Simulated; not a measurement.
# Timings for C3H3Ga: PBE, CCSD(T) and more

C3H3Ga has 7 atoms, and is taken here as neutral and with spin multiplicity 1. A run at the CCSD(T)/def2-TZVPP level (183 basis functions) took 65 s, on 2 threads of an Intel Xeon Platinum 8259CL (Cascade Lake).

Neighbour distances: Ga–C 1.77 to 1.86 Å, C–C 1.21 Å, C–H 1.07 to 1.08 Å. Single points, run with an electronic-structure code. Settings: def2-TZVPP (183 functions). Each run used 2 threads of an Intel Xeon Platinum 8259CL (Cascade Lake).

| Method | Energy (hartree) | Correlation energy (hartree) | HOMO–LUMO gap (eV) | Wall time | Notes |
| --- | --- | --- | --- | --- | --- |
| PBE-D4 | −2040.44069 | – | – | 2.9 s |  |
| r²SCAN-D4 | −2040.79840 | – | – | 4.4 s |  |
| B3LYP-D4 | −2040.94446 | – | – | 3.9 s |  |
| PBE0-D4 | −2040.48163 | – | 3.71 | 3.9 s |  |
| ωB97M-V | −2040.72653 | – | – | 11 s |  |
| CCSD(T) | −2039.23651 | −0.73781 | – | 65 s | 12 frozen orbitals |

On like hardware and at like settings, r²SCAN-D4 took about 1.5 times as long as PBE-D4, ωB97M-V about 3.8 times and CCSD(T) about 22 times.

The CCSD(T) run was launched with `dft run in.yaml --threads 2 --pin off --events-out ev --progress --plain --max-ram 4352MiB`.

Times are wall-clock times, each measured once on a shared host, where other jobs can slow it. The program was a development build of December 2026, and later builds may differ in speed. Unless noted, its times include a search for a lower state from other starts. Results belong to these settings; their convergence is not shown here.
